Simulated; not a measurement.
# The cost of calculations on FePt2

FePt2 has 3 atoms, and is taken here as neutral and with spin multiplicity 5, which need not be its ground state. A run at the CCSD(T)/def2-TZVP level (125 basis functions) finished in 44 s, on 4 threads of an Arm Neoverse V1, building on an earlier run.

Neighbour distances: Pt–Pt 2.56 Å, Fe–Pt 2.34 Å. Single points, run with an electronic-structure code. Settings: def2-TZVP (125 functions); unrestricted; core potential; started from an earlier run. Each run used 4 threads of an Arm Neoverse V1.

| Method | Energy (hartree) | Correlation energy (hartree) | Wall time | Notes |
| --- | --- | --- | --- | --- |
| LDA | −1499.64819 | – | 6.0 s | no search from other starts |
| PBE-D4 | −1502.29636 | – | 9.0 s | no search from other starts |
| B97M-V | −1502.09168 | – | 47 s | no search from other starts |
| r²SCAN-D4 | −1502.50747 | – | 36 s | no search from other starts |
| BHLYP-D4 | −1502.06435 | – | 9.5 s | no search from other starts |
| PBE0-D4 | −1502.16995 | – | 19 s |  |
| r²SCAN0-D4 | −1502.32231 | – | 19 s | no search from other starts |
| RPA@PBE | −1500.93818 | −1.88624 | 7.0 s | 5 frozen orbitals; no search from other starts |
| CCSD(T) | −1500.54113 | −1.29773 | 44 s | 5 frozen orbitals; no search from other starts |

No ratio to PBE-D4 is drawn for the higher levels, because of different settings or a start from an earlier run. ⟨S²⟩ of the unrestricted determinant reaches 6.46, against 6.00 for a pure spin state. The T1 diagnostic reaches 0.062, so coupled cluster is less dependable here than usual.

The CCSD(T) run was launched with `dft run in.yaml --threads 4 --pin off --events-out ev --progress --plain --max-ram 3916MiB`.

Each time is the wall time of a single run on a shared host, where other jobs can slow it. The program was a development build of December 2026, and later builds may differ in speed. Unless noted, its times include a search for a lower state from other starts. The results hold for the settings shown, and need not be converged.
